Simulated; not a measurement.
# Timings for AlPH4OF2: revPBE and PBE0

AlPH4OF2 has 9 atoms, and is taken here as neutral and with spin multiplicity 1. A geometry optimisation at the PBE0/def2-SVP level (98 basis functions) finished in 60 s, on 2 threads of an Arm Neoverse N1. Every run below took under five minutes.

Neighbour distances at the start: Al–P 2.29 Å, Al–F 1.66 Å, P–H 1.43 Å, O–H 0.96 to 0.99 Å. No bond of normal length joins AlPH2F2 and H2O, which come within 2.62 Å. Geometry optimisation, run with an electronic-structure code. Settings: def2-SVP (98 functions). PBE0 took 60 s on 2 threads of an Arm Neoverse N1. Result: energy −860.37846 hartree, dipole 4.34 D.

Neighbour distances at the start: Al–P 2.30 Å, Al–F 1.67 to 1.68 Å, P–H 1.44 Å, O–H 0.98 to 1.00 Å. No bond of normal length joins AlPH2F2 and H2O, which come within 2.63 Å. Geometry optimisation, computed with an electronic-structure code. Settings: 6-31G* (91 functions). revPBE-D4 took 42 s on 2 threads of an Arm Neoverse V1. Result: energy −861.03910 hartree, dipole 3.73 D.

The PBE0/def2-SVP run was launched with `dft run input.yaml --threads 2 --pin off --max-ram 3072MiB --backend cpu --events-out ev --progress --plain --runs-dir out`.

Times are wall-clock times, each measured once on a host shared with other jobs, which makes it rough. The program was a development build of December 2026, and later builds may differ in speed. Unless noted, its times include a search for a lower state from other starts. Results belong to these settings; their convergence is not shown here.
